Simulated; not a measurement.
# The cost of calculations on AgBiO3

The system is a crystal of composition AgBiO3. A run at the r²SCAN level (5 atoms, 6×6×6 k mesh) took 3.0 s, on 2 threads of an AMD EPYC 7R13 (Zen 3). Every run below took under ten seconds.

Cell: 5 atoms, space group Pm-3m, edges of 4.144 Å, angles of 90°, 14.23 Å³ per atom. Single points with forces, stress and bands on a path, computed with an electronic-structure code. Settings: a 6×6×6 k mesh; no spin polarisation. Each one ran with 2 threads of an AMD EPYC 7R13 (Zen 3).
- PBE (plane waves to 420 eV with PAW; also fields on a grid): 2.0 s; no gap, pressure 6.1 GPa
- r²SCAN (plane waves to 500 eV with PAW): 3.0 s; no gap, pressure 0.0 GPa

No ratio is drawn from the two times, since the runs differ in settings.

Starting cell: 5 atoms, space group Pm-3m, edges of 4.218 Å, angles of 90°, 15.01 Å³ per atom. Relaxation of cell and atoms, run with an electronic-structure code. Settings: plane waves to 500 eV with PAW; a 6×6×6 k mesh; no spin polarisation. r²SCAN took 9.6 s on 2 threads of an AMD EPYC 7R13 (Zen 3). Result: relaxed volume 14.23 Å³/atom, no gap.

The r²SCAN (single point) run was launched with `dft run input.yaml --threads 2 --pin off --max-ram 20275MiB --backend cpu --events-out ev --progress --plain --runs-dir out`.

Times are wall-clock times, each measured once on a host shared with other jobs, which makes it rough. The times of the program are those of a development build of December 2026. The results hold for the settings shown, and need not be converged.
